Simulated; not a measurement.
C10H20 at 11 levels of theory: results, times and hardware

C10H20 (SMILES CC(C)(C)C=CC(C)(C)C) has 30 atoms, and is taken here as neutral and with spin multiplicity 1. A run at the CCSD(T)/def2-TZVPP level (590 basis functions) needed 3.1 min, on one NVIDIA H100 GPU and 4 threads of an AMD EPYC 7R13 (Zen 3). Every run below took under five minutes.

Neighbour distances: C–C 1.33 to 1.53 Å, C–H 1.09 Å. Single points, computed with an electronic-structure code. Each one ran with one NVIDIA H100 GPU and 4 threads of an AMD EPYC 7R13 (Zen 3).

Method     Basis                        Energy (hartree)  Correlation energy (hartree)  HOMO–LUMO gap (eV)  Wall time  Notes
LDA        def2-TZVPP (590 functions)   −389.51184        –                             5.47                2.2 s
BLYP-D4    def2-TZVPP (590 functions)   −393.05852        –                             5.51                3.8 s
B97M-V     def2-TZVPP (590 functions)   −393.27076        –                             6.03                7.5 s
r²SCAN-D4  def2-TZVPP (590 functions)   −393.00627        –                             5.95                6.0 s      also forces
HSE06-D4   def2-TZVPP (590 functions)   −392.75259        –                             6.87                3.0 s
PBE0-D4    def2-TZVPP (590 functions)   −392.77978        –                             7.64                5.5 s
ωB97X-V    def2-TZVPP (590 functions)   −393.14689        –                             12.02               4.9 s
B2PLYP     def2-TZVPP (590 functions)   −392.86436        –                             –                   5.5 s      10 frozen orbitals
MP2        def2-QZVPP (1170 functions)  −392.32965        −1.85320                      –                   26 s       10 frozen orbitals
RPA@PBE    def2-TZVPP (590 functions)   −393.28577        −2.92031                      –                   8.0 s      10 frozen orbitals
CCSD(T)    def2-TZVPP (590 functions)   −392.38033        −1.92187                      –                   3.1 min    10 frozen orbitals

No ratio to LDA/def2-TZVPP is drawn for the higher levels, because of different settings or a GPU on a shared host.

The CCSD(T)/def2-TZVPP run was launched with:
    dft run in.yaml --threads 4 --pin off --events-out ev --progress --plain --max-ram 46080MiB --backend cuda --devices 0, --max-vram 37GiB

Each time is the wall time of a single run on a shared host, where other jobs can slow it. Other jobs may have used the GPU too. The program was a development build of December 2026, and later builds may differ in speed. Unless noted, its times include a search for a lower state from other starts. The results hold for the settings shown, and need not be converged.
